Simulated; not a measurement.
Timings for BNH3ClF2: PBE, CCSD(T) and more

BNH3ClF2 has 8 atoms, and is taken here as neutral and with spin multiplicity 1. A run at the CCSD(T)/def2-TZVPP level (208 basis functions) finished in 1.7 min, on 4 threads of an Intel Xeon at 2.5 GHz. Every run below took under five minutes.

Neighbour distances: B–F 1.32 Å, B–N 1.41 Å, Cl–H 1.30 Å, N–H 1.01 Å. No bond of normal length joins BNH2F2 and HCl, which come within 2.03 Å. The geometry need not be a minimum. Single points, computed with an electronic-structure code. Hardware for each run: 4 threads of an Intel Xeon at 2.5 GHz.

Method     Basis                       Energy (hartree)  Correlation energy (hartree)  HOMO–LUMO gap (eV)  Wall time  Notes
LDA        def2-TZVPP (208 functions)  −738.11849        –                             –                   2.6 s
PBE-D4     def2-TZVPP (208 functions)  −741.12996        –                             –                   4.1 s
B97M-V     def2-TZVPP (208 functions)  −741.42388        –                             –                   10 s
r²SCAN-D4  def2-TZVPP (208 functions)  −741.45568        –                             –                   7.5 s
HF         STO-3G (32 functions)       −730.65114        –                             –                   0.30 s
B3LYP-D4   def2-TZVPP (208 functions)  −741.64521        –                             –                   6.0 s
PBE0-D4    def2-TZVPP (208 functions)  −741.17600        –                             9.20                6.0 s
ωB97M-V    def2-TZVPP (208 functions)  −741.50959        –                             –                   11 s
PBE-QIDH   def2-TZVPP (208 functions)  −741.05870        –                             –                   8.5 s      9 frozen orbitals
MP2        def2-QZVPP (388 functions)  −740.71152        −1.10214                      –                   25 s       9 frozen orbitals
RPA@PBE    def2-TZVPP (208 functions)  −741.09827        −1.57024                      –                   8.6 s      9 frozen orbitals
CCSD(T)    def2-TZVPP (208 functions)  −740.65888        −1.07513                      –                   1.7 min    9 frozen orbitals

At the same numerical settings on the same kind of machine, PBE-QIDH/def2-TZVPP took about 0.85 times as long as B97M-V/def2-TZVPP, RPA@PBE/def2-TZVPP about 0.85 times and CCSD(T)/def2-TZVPP about 9.9 times. A ratio under one can come from fewer iterations or a quieter host. No ratio to B97M-V/def2-TZVPP is drawn for B3LYP-D4/def2-TZVPP or MP2/def2-QZVPP, because of different settings or possibly different loads on the hosts.

The CCSD(T)/def2-TZVPP run was launched with:
    dft run in.yaml --threads 4 --pin off --events-out ev --progress --plain --max-ram 9574MiB

Times are wall-clock times, each measured once on a shared host, where other jobs can slow it. The times of the program are those of a development build of December 2026. Unless noted, its times include a search for a lower state from other starts. The results hold for the settings shown, and need not be converged.
